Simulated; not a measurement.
# Timings for C3H5FSn: PBE, CCSD(T) and more

C3H5FSn (SMILES C#[C][SnH]([CH3])[F]) has 10 atoms, and is taken here as neutral and with spin multiplicity 3, which need not be its ground state. A run at the CCSD(T)/def2-SVP level (107 basis functions) finished in 10 min, on 1 thread of an Arm Neoverse V2.

Neighbour distances include: Sn–F 1.93 Å, Sn–C 2.08 to 2.12 Å, C–C 1.21 Å, Sn–H 1.70 Å. Single points, computed with an electronic-structure code. Settings: def2-SVP (107 functions); unrestricted; core potential. Each run used 1 thread of an Arm Neoverse V2.

| Method | Energy (hartree) | Correlation energy (hartree) | Wall time | Notes |
| --- | --- | --- | --- | --- |
| PBE | −430.78631 | – | 59 s |  |
| revPBE | −431.02746 | – | 54 s |  |
| r²SCAN | −431.01720 | – | 2.7 min |  |
| HF | −428.91856 | – | 30 s |  |
| B3LYP | −431.12246 | – | 43 s |  |
| BHLYP | −430.86899 | – | 46 s |  |
| PBE0 | −430.81456 | – | 44 s |  |
| MP2 | −429.55610 | −0.63754 | 40 s | 8 frozen orbitals |
| CCSD(T) | −429.63327 | −0.71471 | 10 min | 8 frozen orbitals |

No ratio to PBE is drawn for the higher levels, because of different settings or searches for a lower state. MP2 gives 89 % of the correlation energy of CCSD(T).

The CCSD(T) run was launched with `dft run job.yaml --threads 1 --pin off --max-ram 2610MiB --events-out events.jsonl --progress --plain --runs-dir runs`.

Times are wall-clock times, each measured once on a host shared with other jobs, which makes it rough. The times of the program are those of a development build of December 2026. Unless noted, its times include a search for a lower state from other starts. The results hold for the settings shown, and need not be converged.
